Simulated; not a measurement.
How long does BCCD take for Si2PH?

Si2PH has 4 atoms, and is taken here with a charge of +1 and with spin multiplicity 2. A run at the BCCD/cc-pVDZ level (59 basis functions) needed 7.0 s, on 1 thread of an Arm Neoverse V1.

Neighbour distances: Si–P 2.14 Å, P–H 1.45 Å. Single points, run with an electronic-structure code. Hardware for each run: 1 thread of an Arm Neoverse V1.

Method     Basis                   Energy (hartree)  Correlation energy (hartree)  Wall time  Notes
LDA        cc-pVDZ (59 functions)  −916.97125        –                             2.3 s      unrestricted
PBE        cc-pVDZ (59 functions)  −920.10279        –                             5.0 s      unrestricted
r²SCAN     cc-pVDZ (59 functions)  −920.46077        –                             14 s       unrestricted; also forces
HF         cc-pVDZ (59 functions)  −918.81870        –                             5.5 s      unrestricted
B3LYP      cc-pVDZ (59 functions)  −920.59794        –                             9.0 s      unrestricted
CAM-B3LYP  cc-pVDZ (59 functions)  −920.54148        –                             12 s       unrestricted
ωB97M-V    cc-pVDZ (59 functions)  −920.48614        –                             55 s       unrestricted; also forces
B2PLYP     cc-pVDZ (59 functions)  −920.15894        –                             13 s       15 frozen orbitals; unrestricted
MP2        6-31G (41 functions)    −918.80031        −0.11667                      1.8 s      15 frozen orbitals; unrestricted
RPA@PBE    cc-pVDZ (59 functions)  −919.26262        −0.49524                      7.5 s      15 frozen orbitals; unrestricted
BCCD       cc-pVDZ (59 functions)  −919.10613        −0.30479                      7.0 s      15 frozen orbitals; restricted open-shell

No ratio to PBE/cc-pVDZ is drawn for the higher levels, because of different settings or searches for a lower state. ⟨S²⟩ of the unrestricted determinant reaches 1.02, against 0.75 for a pure spin state. The T1 diagnostic reaches 0.063, so coupled cluster is less dependable here than usual.

The BCCD/cc-pVDZ run was launched with:
    dft run in.yaml --threads 1 --pin off --events-out ev --progress --plain --max-ram 2393MiB

Each time is the wall time of a single run on a shared host, where other jobs can slow it. The times of the program are those of a development build of December 2026. Unless noted, its times include a search for a lower state from other starts. Results belong to these settings; their convergence is not shown here.
